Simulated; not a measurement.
# The cost of calculations on Zr3O6

Zr3O6 has 9 atoms, and is taken here with a charge of +1 and with spin multiplicity 2. A run at the PBE0-D4/def2-TZVP level (306 basis functions) finished in 39 s, on 4 threads of an Arm Neoverse V1.

Neighbour distances: Zr–Zr 3.12 to 3.15 Å, Zr–O 1.78 to 2.23 Å. Single points, run with an electronic-structure code. Settings: def2-TZVP (306 functions); unrestricted; no search from other starts; core potential. Hardware for each run: 4 threads of an Arm Neoverse V1.

| Method | Energy (hartree) | Wall time | Notes |
| --- | --- | --- | --- |
| PBE-D4 | −592.56685 | 15 s | started from an earlier run |
| r²SCAN-D4 | −592.82107 | 36 s | started from an earlier run |
| PBE0-D4 | −592.41239 | 39 s |  |

No ratio to PBE-D4 is drawn for r²SCAN-D4 or PBE0-D4, because of different settings or a start from an earlier run.

The PBE0-D4 run was launched with `dft run in.yaml --threads 4 --pin off --events-out ev --progress --plain --max-ram 6963MiB`.

Times are wall-clock times, each measured once on a host shared with other jobs, which makes it rough. The program was a development build of December 2026, and later builds may differ in speed. Results belong to these settings; their convergence is not shown here.
